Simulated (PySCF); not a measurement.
# What B97-2 and PBE0 cost for C7H7FO2Si

C7H7FO2Si (SMILES CC1=C(F)C(=O)C=C([SiH3])C1=O) has 18 atoms, and is taken here as neutral and with spin multiplicity 1. A run at the PBE0/def2-SVP level (193 basis functions) finished in 14 s in PySCF, on 1 thread of an AMD EPYC 7B13 (Zen 3). Every run below took under a minute.

Neighbour distances include: Si–C 1.90 Å, C–F 1.34 Å, C–O 1.21 to 1.22 Å, C–C 1.34 to 1.49 Å. NMR calculation, computed with PySCF 2.14.0 (with in-house routines). Settings: pcSseg-1 (229 functions); density fitting; continuum solvent, chloroform. B97-2 took 38 s on 1 thread of an AMD EPYC 7B13 (Zen 3). Result: mean C shielding 45.9 ppm, mean H shielding 28.04 ppm, HOMO–LUMO gap 4.00 eV.

The geometry is the same as above. Single point, computed with PySCF 2.14.0 (with in-house routines). Settings: def2-SVP (193 functions); density fitting; continuum solvent, chloroform. PBE0 took 14 s on 1 thread of an AMD EPYC 7B13 (Zen 3). Result: energy −809.53750 hartree, HOMO–LUMO gap 4.30 eV, dipole 1.52 D.

Each time is the wall time of a single run on a host shared with other jobs, which makes it rough. The results hold for the settings shown, and need not be converged.
